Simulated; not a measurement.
# CHP2 at 12 levels of theory: results, times and hardware

CHP2 has 4 atoms, and is taken here as neutral and with spin multiplicity 4, which need not be its ground state. A run at the CCSDT(Q)/cc-pVDZ level (55 basis functions) took 1.7 min, on 1 thread of an Arm Neoverse V1. Every run below took under five minutes.

Neighbour distances: C–P 1.71 Å, C–H 1.10 Å. Single points, run with an electronic-structure code. Each one ran with 1 thread of an Arm Neoverse V1.

| Method | Basis | Energy (hartree) | Correlation energy (hartree) | Dipole (D) | Wall time | Notes |
| --- | --- | --- | --- | --- | --- | --- |
| PBE | cc-pVDZ (55 functions) | −720.94128 | – | – | 1.7 s | unrestricted |
| B97M-V | cc-pVDZ (55 functions) | −721.13535 | – | – | 8.0 s | unrestricted |
| r²SCAN | cc-pVDZ (55 functions) | −721.23552 | – | 0.79 | 4.8 s | unrestricted; also forces |
| HF | cc-pVDZ (55 functions) | −719.87992 | – | – | 0.63 s | unrestricted |
| B3LYP | cc-pVDZ (55 functions) | −721.34039 | – | – | 2.3 s | unrestricted |
| r²SCANh | cc-pVDZ (55 functions) | −721.23080 | – | – | 4.7 s | unrestricted |
| ωB97M-V | cc-pVDZ (55 functions) | −721.24541 | – | 0.69 | 12 s | unrestricted; also forces |
| B2PLYP | cc-pVDZ (55 functions) | −721.00109 | – | – | 2.6 s | 11 frozen orbitals; unrestricted |
| MP2 | 6-31G* (55 functions) | −720.11314 | −0.30808 | – | 0.39 s | 11 frozen orbitals; restricted open-shell; no search from other starts |
| RPA@PBE | cc-pVDZ (55 functions) | −720.36650 | −0.52692 | – | 2.8 s | 11 frozen orbitals; unrestricted |
| CCSD(T) | cc-pVDZ (55 functions) | −720.21975 | −0.33983 | – | 11 s | 11 frozen orbitals; unrestricted; also forces |
| CCSDT(Q) | cc-pVDZ (55 functions) | −720.22297 | −0.34305 | – | 1.7 min | 11 frozen orbitals; unrestricted |

No ratio to PBE/cc-pVDZ is drawn for the higher levels, because of different settings or searches for a lower state. ⟨S²⟩ of the unrestricted determinant reaches 4.12, against 3.75 for a pure spin state. CCSDT(Q)/cc-pVDZ lies 3.22 millihartree below CCSD(T)/cc-pVDZ.

The CCSDT(Q)/cc-pVDZ run was launched with `dft run in.yaml --threads 1 --pin off --events-out ev --progress --plain --max-ram 2393MiB`.

Times are wall-clock times, each measured once on a shared host, where other jobs can slow it. The program was a development build of December 2026, and later builds may differ in speed. Unless noted, its times include a search for a lower state from other starts. Results belong to these settings; their convergence is not shown here.
